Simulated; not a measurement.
C2H9OSbSi: results and run times by method

C2H9OSbSi (SMILES C[SiH2][O][SbH][CH3]) has 14 atoms, and is taken here as neutral and with spin multiplicity 3, which need not be its ground state. A run at the PBE0/def2-SVPD level (191 basis functions) took 11 s, on 2 threads of an Intel Xeon Platinum 8488C (Sapphire Rapids).

Neighbour distances include: Sb–O 2.00 Å, C–Sb 2.16 Å, Si–O 1.66 Å, Si–C 1.87 Å. Single point, computed with an electronic-structure code. Settings: def2-SVPD (191 functions); unrestricted; core potential. PBE0 took 11 s on 2 threads of an Intel Xeon Platinum 8488C (Sapphire Rapids). Result: energy −685.99510 hartree.

Another geometry was used too. Neighbour distances include: Sb–O 1.98 Å, C–Sb 2.16 Å, Si–O 1.61 Å, Si–C 1.89 Å. Single point, computed with an electronic-structure code. Settings: def2-SVP (131 functions); unrestricted; no search from other starts; core potential. r²SCAN-D4 took 3.6 s on 2 threads of an Intel Xeon Platinum 8488C (Sapphire Rapids). Result: energy −686.25469 hartree.

The PBE0/def2-SVPD run was launched with:
    dft run input.yaml --threads 2 --pin off --max-ram 6090MiB --events-out events.jsonl --progress --plain --runs-dir runs

Each time is the wall time of a single run on a host shared with other jobs, which makes it rough. The times of the program are those of a development build of December 2026. Unless noted, its times include a search for a lower state from other starts. The results hold for the settings shown, and need not be converged.
